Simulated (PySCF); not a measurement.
# How long does B3LYP take for C4H3N3S?

C4H3N3S (SMILES N#CSC#N.[C-]#[N+]C) has 11 atoms, and is taken here as neutral and with spin multiplicity 1. A TDDFT calculation at the B3LYP/6-311++G** level (205 basis functions) finished in 85 s in PySCF, on 1 thread of an AMD EPYC. Every run below took under five minutes.

Neighbour distances: C–S 1.69 to 1.70 Å, C–N 1.15 to 1.42 Å, C–H 1.09 Å. No bond of normal length joins C2N2S and C2H3N, which come within 2.41 Å. TDDFT calculation with polarisability, computed with PySCF 2.14.0 (with in-house routines). Settings: 6-311++G** (205 functions); density fitting. B3LYP (6 singlets) took 85 s on 1 thread of an AMD EPYC. Result: lowest singlet excitation 5.23 eV, HOMO–LUMO gap 6.53 eV.

The geometry is the same as above. NMR calculation with field gradients, computed with PySCF 2.14.0 (with in-house routines). Settings: pcSseg-1 (158 functions); density fitting. PBE0 took 76 s on 1 thread of an AMD EPYC. Result: mean C shielding 80.2 ppm, mean H shielding 28.09 ppm, HOMO–LUMO gap 7.03 eV.

Times are wall-clock times, each measured once on a host shared with other jobs, which makes it rough. Results belong to these settings; their convergence is not shown here.
